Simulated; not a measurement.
# Timings for CH5AlGaN: r²SCAN and PBE0

CH5AlGaN has 9 atoms, and is taken here as neutral and with spin multiplicity 3, which need not be its ground state. A run at the PBE0/def2-TZVPD level (216 basis functions) needed 66 s, on 2 threads of an Intel Xeon at 2.5 GHz (Skylake/Cascade Lake). Every run below took under five minutes.

Neighbour distances include: Ga–Al 2.71 Å, Ga–N 2.27 Å, Al–N 1.90 Å, C–N 1.27 Å. Single point, run with an electronic-structure code. Settings: def2-TZVPD (216 functions); unrestricted. PBE0 took 66 s on 2 threads of an Intel Xeon at 2.5 GHz (Skylake/Cascade Lake). Result: energy −2262.58708 hartree.

Another geometry was used too. Neighbour distances include: Ga–Al 2.88 Å, Ga–N 2.10 Å, Al–N 1.95 Å, C–N 1.25 Å. Single point, run with an electronic-structure code. Settings: def2-SVP (103 functions); unrestricted; no search from other starts. r²SCAN-D4 took 6.9 s on 2 threads of an Intel Xeon at 2.5 GHz (Skylake/Cascade Lake). Result: energy −2262.54848 hartree.

The PBE0/def2-TZVPD run was launched with `dft run input.yaml --threads 2 --pin off --max-ram 4350MiB --events-out events.jsonl --progress --plain --runs-dir runs`.

Times are wall-clock times, each measured once on a shared host, where other jobs can slow it. The program was a development build of December 2026, and later builds may differ in speed. Unless noted, its times include a search for a lower state from other starts. Results belong to these settings; their convergence is not shown here.
